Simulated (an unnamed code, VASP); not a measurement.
In6Ga2N8: results and run times by method

The system is an interface cell of composition In6Ga2N8.

Cell: 16 atoms, edges of 5.186, 3.183 and 12.821 Å, angles of 90°. Single points with forces, populations and analysis of states, run with the unnamed code. Settings: a 3×4×1 k mesh; no spin polarisation. Hardware for each run: one NVIDIA H100 GPU and 2 threads of an AMD EPYC 7R13 (Zen 3).

Method  Basis        Gap (eV)  Largest force (eV/Å)  Notes
r²SCAN  PAW, 500 eV  0.24      0.086
HSE06   PAW, 420 eV  0.98      0.123                 also fields on a grid

The cell is the same as above. Single points with forces and stress, run with VASP 6.6.1. Settings: no spin polarisation.

Method  Basis                        k mesh  Gap (eV)  Largest force (eV/Å)  Wall time  Hardware                      Notes
PBEsol  PAW (Ga_d, In_d, N), 520 eV  4×6×2   0.03      0.047                 7.4 min    1 MPI rank, AMD EPYC (Zen 5)
r²SCAN  PAW (Ga_d, In_d, N), 580 eV  3×4×1   0.26      0.073                 11 min     1 MPI rank, AMD EPYC (Zen 5)  also fields on a grid
HSE06   PAW (Ga_d, In_d, N), 520 eV  3×4×1   0.98      0.071                 95 min     1 MPI rank, Intel Xeon        PRECFOCK = Fast

No ratio to PBEsol is drawn for r²SCAN or HSE06, since the runs differ in hardware or settings. The times of r²SCAN and HSE06 include a first step with PBE, which took 2.5 min and 2.4 min.

The HSE06 (unnamed code) run was launched with:
    dft run in.yaml --threads 2 --pin off --max-ram 30400MiB --runs-dir r --events-out ev --progress --plain --backend cuda --devices 0, --max-vram 18GiB

Times are wall-clock times, each measured once on a shared host, where other jobs can slow it. The unnamed code was a development build of December 2026. Gaps lie between the cell's highest filled and lowest empty level on the k mesh. The results hold for the settings shown, and need not be converged.
